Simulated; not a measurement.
# Timings for C2H3N: PBE, CCSD(T) and more

C2H3N has 6 atoms, and is taken here as neutral and with spin multiplicity 1. A run at the CCSD(T)/def2-TZVPP level (135 basis functions) finished in 6.5 s, on 2 threads of an AMD EPYC 7B13 (Zen 3). Every run below took under ten seconds.

Neighbour distances: C–N 1.28 to 1.42 Å, C–C 1.57 Å, N–H 1.01 Å, C–H 1.09 Å. Single points, computed with an electronic-structure code. Settings: def2-TZVPP (135 functions). Hardware for each run: 2 threads of an AMD EPYC 7B13 (Zen 3).
- PBE-D4: 0.75 s; energy −132.52202 hartree
- r²SCAN-D4: 1.3 s; energy −132.60508 hartree
- B3LYP-D4: 0.90 s; energy −132.69266 hartree
- PBE0-D4: 0.90 s; energy −132.52848 hartree, HOMO–LUMO gap 6.45 eV
- ωB97M-V: 2.6 s; energy −132.63513 hartree
- CCSD(T) (3 frozen orbitals): 6.5 s; energy −132.40630 hartree, correlation energy −0.55358 hartree

At the same numerical settings on the same kind of machine, ωB97M-V took about 2.0 times as long as r²SCAN-D4, and CCSD(T) about 5.0 times. No ratio to r²SCAN-D4 is drawn for B3LYP-D4 or PBE0-D4, because of a very short run.

The CCSD(T) run was launched with `dft run in.yaml --threads 2 --pin off --events-out ev --progress --plain --max-ram 4352MiB`.

Times are wall-clock times, each measured once on a host shared with other jobs, which makes it rough. The program was a development build of December 2026, and later builds may differ in speed. Unless noted, its times include a search for a lower state from other starts. The results hold for the settings shown, and need not be converged.
